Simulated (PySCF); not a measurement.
# C3H10B3N3: results and run times by method

C3H10B3N3 (SMILES C=CCN1BNBNB1) has 19 atoms, and is taken here as neutral and with spin multiplicity 1. A TDDFT calculation at the B3LYP/def2-SVPD level (260 basis functions) finished in 2.1 min in PySCF, on 1 thread of an Intel Xeon at 2.5 GHz. Every run below took under five minutes.

Neighbour distances include: C–N 1.45 Å, C–C 1.33 to 1.50 Å, B–N 1.43 Å, N–H 1.01 Å. TDDFT calculation with polarisability, computed with PySCF 2.14.0 (with in-house routines). Settings: def2-SVPD (260 functions); density fitting; continuum solvent, chloroform. B3LYP (6 singlets) took 2.1 min on 1 thread of an Intel Xeon at 2.5 GHz. Result: lowest singlet excitation 6.36 eV, HOMO–LUMO gap 7.20 eV.

The geometry is the same as above. NMR calculation with field gradients, run with PySCF 2.14.0 (with in-house routines). Settings: pcSseg-1 (203 functions); density fitting; continuum solvent, chloroform. PBE0 took 88 s on 1 thread of an Intel Xeon at 2.5 GHz. Result: mean C shielding 74.7 ppm, mean H shielding 26.12 ppm, HOMO–LUMO gap 7.74 eV.

Times are wall-clock times, each measured once on a shared host, where other jobs can slow it. The results hold for the settings shown, and need not be converged.
